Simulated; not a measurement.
# The cost of calculations on SiH5O4F

SiH5O4F has 11 atoms, and is taken here as neutral and with spin multiplicity 1. A run at the CCSD(T)/def2-TZVPP level (267 basis functions) finished in 2.9 min, on 8 threads of an Arm Neoverse V2. Every run below took under five minutes.

Neighbour distances: Si–F 1.59 Å, Si–O 1.61 to 1.64 Å, O–H 0.96 to 0.98 Å. No bond of normal length joins SiH3O3F and H2O, which come within 1.83 Å. The geometry need not be a minimum. Single points, computed with an electronic-structure code. Each run used 8 threads of an Arm Neoverse V2.

| Method | Basis | Energy (hartree) | Correlation energy (hartree) | HOMO–LUMO gap (eV) | Wall time | Notes |
| --- | --- | --- | --- | --- | --- | --- |
| BLYP-D4 | def2-TZVPP (267 functions) | −693.64677 | – | – | 1.2 s |  |
| PBE-D4 | def2-TZVPP (267 functions) | −693.13153 | – | – | 1.1 s |  |
| B97M-V | def2-TZVPP (267 functions) | −693.48796 | – | – | 4.3 s |  |
| r²SCAN-D4 | def2-TZVPP (267 functions) | −693.48547 | – | – | 2.2 s |  |
| HF | STO-3G (39 functions) | −681.96645 | – | – | 0.10 s |  |
| B3LYP-D4 | def2-TZVPP (267 functions) | −693.72813 | – | – | 1.6 s |  |
| PBE0-D4 | def2-TZVPP (267 functions) | −693.15968 | – | 9.43 | 1.7 s |  |
| ωB97M-V | def2-TZVPP (267 functions) | −693.56479 | – | – | 4.1 s |  |
| PBE-QIDH | def2-TZVPP (267 functions) | −693.02966 | – | – | 3.3 s | 10 frozen orbitals |
| MP2 | def2-QZVPP (505 functions) | −692.69021 | −1.46429 | – | 12 s | 10 frozen orbitals |
| RPA@PBE | def2-TZVPP (267 functions) | −693.16429 | −2.04073 | – | 3.6 s | 10 frozen orbitals |
| CCSD(T) | def2-TZVPP (267 functions) | −692.60242 | −1.40604 | – | 2.9 min | 10 frozen orbitals |

At the same numerical settings on the same kind of machine, PBE-QIDH/def2-TZVPP took about 3.0 times as long as PBE-D4/def2-TZVPP, RPA@PBE/def2-TZVPP about 3.2 times and CCSD(T)/def2-TZVPP about 160 times. No ratio to PBE-D4/def2-TZVPP is drawn for MP2/def2-QZVPP, since the runs differ in settings.

The CCSD(T)/def2-TZVPP run was launched with `dft run in.yaml --threads 8 --pin off --events-out ev --progress --plain --max-ram 19148MiB`.

Each time is the wall time of a single run on a host shared with other jobs, which makes it rough. The program was a development build of December 2026, and later builds may differ in speed. Unless noted, its times include a search for a lower state from other starts. Results belong to these settings; their convergence is not shown here.
